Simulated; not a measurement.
The cost of calculations on C2H2F2

C2H2F2 (SMILES C#CF.F) has 6 atoms, and is taken here as neutral and with spin multiplicity 1. A run at the r²SCAN-D4/def2-SVP level (66 basis functions) finished in 0.78 s, on 2 threads of an Arm Neoverse V1. Every run below took under ten seconds.

Neighbour distances: C–F 1.29 Å, C–C 1.19 Å, F–H 0.93 Å, C–H 1.05 Å. No bond of normal length joins C2HF and HF, which come within 2.01 Å. Single points, computed with an electronic-structure code. Each one ran with 2 threads of an Arm Neoverse V1.

Method     Basis                    Energy (hartree)  Wall time  Notes
r²SCAN-D4  def2-SVP (66 functions)  −276.62513        0.78 s     no search from other starts
HF         STO-3G (22 functions)    −271.87757        0.06 s

No ratio is drawn from the two times, since the runs differ in settings.

The r²SCAN-D4/def2-SVP run was launched with:
    dft run input.yaml --threads 2 --pin off --max-ram 4350MiB --events-out events.jsonl --progress --plain --runs-dir runs

Times are wall-clock times, each measured once on a host shared with other jobs, which makes it rough. The program was a development build of December 2026, and later builds may differ in speed. Unless noted, its times include a search for a lower state from other starts. Results belong to these settings; their convergence is not shown here.
